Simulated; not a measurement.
# The cost of calculations on LiGeSi2H4F

LiGeSi2H4F has 9 atoms, and is taken here as neutral and with spin multiplicity 1. A run at the CCSD(T)/def2-SVP level (111 basis functions) took 40 s, on 2 threads of an AMD EPYC (Zen 3). Every run below took under a minute.

Neighbour distances include: Ge–Si 2.53 to 2.70 Å, Ge–F 1.94 Å, Li–Ge 2.89 Å, Si–Si 2.30 Å. Single points, computed with an electronic-structure code. Hardware for each run: 2 threads of an AMD EPYC (Zen 3).
- MP2 (def2-TZVPP, 238 functions; 20 frozen orbitals): 28 s; energy −2763.33521 hartree, correlation energy −0.79405 hartree
- CCSD(T) (def2-SVP, 111 functions; 20 frozen orbitals): 40 s; energy −2762.62385 hartree, correlation energy −0.67936 hartree

No ratio is drawn from the two times, since the runs differ in settings.

The CCSD(T)/def2-SVP run was launched with `dft run input.yaml --threads 2 --pin off --max-ram 4350MiB --events-out events.jsonl --progress --plain --runs-dir runs`.

Times are wall-clock times, each measured once on a shared host, where other jobs can slow it. The program was a development build of December 2026, and later builds may differ in speed. Unless noted, its times include a search for a lower state from other starts. The results hold for the settings shown, and need not be converged.
